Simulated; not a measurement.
# How long does HSE06 take for Mg31HfO32?

The system is a supercell of composition Mg31HfO32 with a charge of +2 per cell. A run at the HSE06 level (64 atoms, 1×1×1 shifted k mesh) needed 11 s, on one NVIDIA GB200 GPU and 8 threads of an Arm Neoverse V2.

Cell: 64 atoms, edges of 8.429 Å, angles of 90°, 9.36 Å³ per atom. Single points with forces, populations and analysis of states, run with an electronic-structure code. Settings: a 1×1×1 shifted k mesh; no spin polarisation; symmetry off.
- PBE (plane waves to 420 eV with PAW): 5.9 s on one NVIDIA H100 GPU and 2 threads of an AMD EPYC 7R13 (Zen 3); gap 5.37 eV, largest force 0.161 eV/Å
- r²SCAN (plane waves to 500 eV with PAW): 8.5 s on one NVIDIA H100 GPU and 2 threads of an AMD EPYC 7R13 (Zen 3); gap 5.90 eV, largest force 0.041 eV/Å
- HSE06 (plane waves to 420 eV with PAW): 11 s on one NVIDIA GB200 GPU and 8 threads of an Arm Neoverse V2; gap 7.10 eV, largest force 0.077 eV/Å
- PBE0 (plane waves to 420 eV with PAW): 29 s on one NVIDIA H100 GPU and 2 threads of an AMD EPYC 7R13 (Zen 3); gap 7.88 eV, largest force 0.078 eV/Å

No ratio to PBE is drawn for r²SCAN, HSE06 or PBE0, because of different hardware or settings or a GPU on a shared host. The gap is 1.73 eV wider with HSE06 than with PBE.

The HSE06 run was launched with `dft run in.yaml --threads 8 --pin off --max-ram 118750MiB --runs-dir r --events-out ev --progress --plain --backend cuda --devices 0, --max-vram 170GiB`.

Times are wall-clock times, each measured once on a shared host, where other jobs can slow it. Other jobs may have used the GPU too. The times of the program are those of a development build of December 2026. Gaps lie between the cell's highest filled and lowest empty level on the k mesh. The 1×1×1 mesh is coarse, and a denser one would cost more. Results belong to these settings; their convergence is not shown here.
